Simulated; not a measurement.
# Co2Pt: results and run times by method

Co2Pt has 3 atoms, and is taken here as neutral and with spin multiplicity 3, which need not be its ground state. A run at the CCSD(T)/def2-TZVP level (130 basis functions) finished in 2.5 min, on 4 threads of an Arm Neoverse V1, building on an earlier run. Every run below took under five minutes.

Neighbour distances: Co–Pt 2.35 to 2.37 Å, Co–Co 2.20 Å. Single points, run with an electronic-structure code. Settings: def2-TZVP (130 functions); unrestricted; no search from other starts; core potential; started from an earlier run. Each one ran with 4 threads of an Arm Neoverse V1.

| Method | Energy (hartree) | Correlation energy (hartree) | Wall time | Notes |
| --- | --- | --- | --- | --- |
| PBE-D4 | −2884.48549 | – | 13 s |  |
| r²SCAN-D4 | −2884.90610 | – | 76 s |  |
| CAM-B3LYP-D4 | −2884.95477 | – | 37 s |  |
| HSE06-D4 | −2884.37776 | – | 26 s |  |
| PBE0-D4 | −2884.38765 | – | 78 s |  |
| B2PLYP | −2884.23163 | – | 2.1 min | 10 frozen orbitals |
| RPA@PBE | −2883.02516 | −2.35503 | 11 s | 10 frozen orbitals |
| CCSD(T) | −2882.56011 | −1.44017 | 2.5 min | 10 frozen orbitals |

No ratio to PBE-D4 is drawn for the higher levels, because of different settings or a start from an earlier run. ⟨S²⟩ of the unrestricted determinant reaches 4.08, against 2.00 for a pure spin state. The T1 diagnostic reaches 0.053, so coupled cluster is less dependable here than usual.

The CCSD(T) run was launched with `dft run in.yaml --threads 4 --pin off --events-out ev --progress --plain --max-ram 3916MiB`.

Times are wall-clock times, each measured once on a host shared with other jobs, which makes it rough. The program was a development build of December 2026, and later builds may differ in speed. The results hold for the settings shown, and need not be converged.
